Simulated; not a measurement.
# CH3F3SSn at 2 levels of theory: results, times and hardware

CH3F3SSn (SMILES [F][Sn]([F])([F])[CH2]S) has 9 atoms, and is taken here as neutral and with spin multiplicity 1. A run at the CCSD(T)/def2-SVP level (115 basis functions) needed 19 s, on 2 threads of an AMD EPYC 9B14 (Zen 4). Every run below took under a minute.

Neighbour distances include: Sn–F 1.92 Å, Sn–C 2.14 Å, C–S 1.81 Å, S–H 1.35 Å. Single points, run with an electronic-structure code. Settings: core potential. Each run used 2 threads of an AMD EPYC 9B14 (Zen 4).
- MP2 (def2-TZVPP, 258 functions; 13 frozen orbitals): 6.6 s; energy −950.48710 hartree, correlation energy −1.42162 hartree
- CCSD(T) (def2-SVP, 115 functions; 13 frozen orbitals): 19 s; energy −949.47398 hartree, correlation energy −0.99876 hartree

No ratio is drawn from the two times, since the runs differ in settings.

The CCSD(T)/def2-SVP run was launched with `dft run input.yaml --threads 2 --pin off --max-ram 5220MiB --events-out events.jsonl --progress --plain --runs-dir runs`.

Times are wall-clock times, each measured once on a host shared with other jobs, which makes it rough. The program was a development build of December 2026, and later builds may differ in speed. Unless noted, its times include a search for a lower state from other starts. Results belong to these settings; their convergence is not shown here.
